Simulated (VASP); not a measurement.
# How long does r²SCAN take for AcZn2?

The system is a crystal of composition AcZn2. A run at the r²SCAN level (3 atoms, 10×10×8 k mesh) took 11 min in VASP, with 1 MPI rank on an AMD EPYC (Zen 5).

Cell: 3 atoms, space group P6/mmm, edges of 4.321, 4.321 and 4.586 Å, angles of 90°, 90° and 120°, 24.72 Å³ per atom. Single point with forces and stress, run with VASP 6.6.1. Settings: plane waves to 500 eV with PAW (Ac, Zn); an 8×8×8 k mesh; no spin polarisation. PBEsol took 40 s with 1 MPI rank on an Intel Xeon. Result: no gap, pressure 0.0 GPa.

Another cell: 3 atoms, space group P6/mmm, edges of 4.714, 4.714 and 3.947 Å, angles of 90°, 90° and 120°, 25.32 Å³ per atom. Single point with forces and stress, computed with VASP 6.6.1. Settings: plane waves to 800 eV with PAW (Ac, Zn); a 10×10×8 k mesh; no spin polarisation. r²SCAN took 11 min with 1 MPI rank on an AMD EPYC (Zen 5). Result: no gap, pressure −0.4 GPa.

The time of r²SCAN includes a first step with PBE, which took 2.4 min.

Each step of the r²SCAN run was launched with `mpirun -np 1 vasp_std > vasp.out`.

Times are wall-clock times, each measured once on a host shared with other jobs, which makes it rough. Results belong to these settings; their convergence is not shown here.
